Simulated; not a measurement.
What PBE and B3LYP cost for HfNH3Cl4

HfNH3Cl4 has 9 atoms, and is taken here as neutral and with spin multiplicity 1. A geometry optimisation at the B3LYP-D4/def2-SVP level (133 basis functions) finished in 58 s, on 4 threads of an Arm Neoverse V1.

Neighbour distances at the start: Hf–Cl 2.33 to 2.48 Å, N–H 1.02 to 1.04 Å. No bond of normal length joins HfCl4 and NH3, which come within 2.57 Å. Geometry optimisation, run with an electronic-structure code. Settings: def2-SVP (133 functions); core potential. B3LYP-D4 took 58 s on 4 threads of an Arm Neoverse V1. Result: energy −1945.21141 hartree, dipole 5.93 D.

Neighbour distances at the start: Hf–Cl 2.33 to 2.48 Å, N–H 1.03 to 1.04 Å. No bond of normal length joins HfCl4 and NH3, which come within 2.57 Å. Geometry optimisation, run with an electronic-structure code. Settings: def2-SVP (133 functions); core potential. PBE-D4 took 22 s on 4 threads of an Arm Neoverse V2. Result: energy −1944.32451 hartree, dipole 5.70 D.

The B3LYP-D4 run was launched with:
    dft run input.yaml --threads 4 --pin off --max-ram 5120MiB --backend cpu --events-out ev --progress --plain --runs-dir out

Each time is the wall time of a single run on a shared host, where other jobs can slow it. The times of the program are those of a development build of December 2026. Unless noted, its times include a search for a lower state from other starts. Results belong to these settings; their convergence is not shown here.
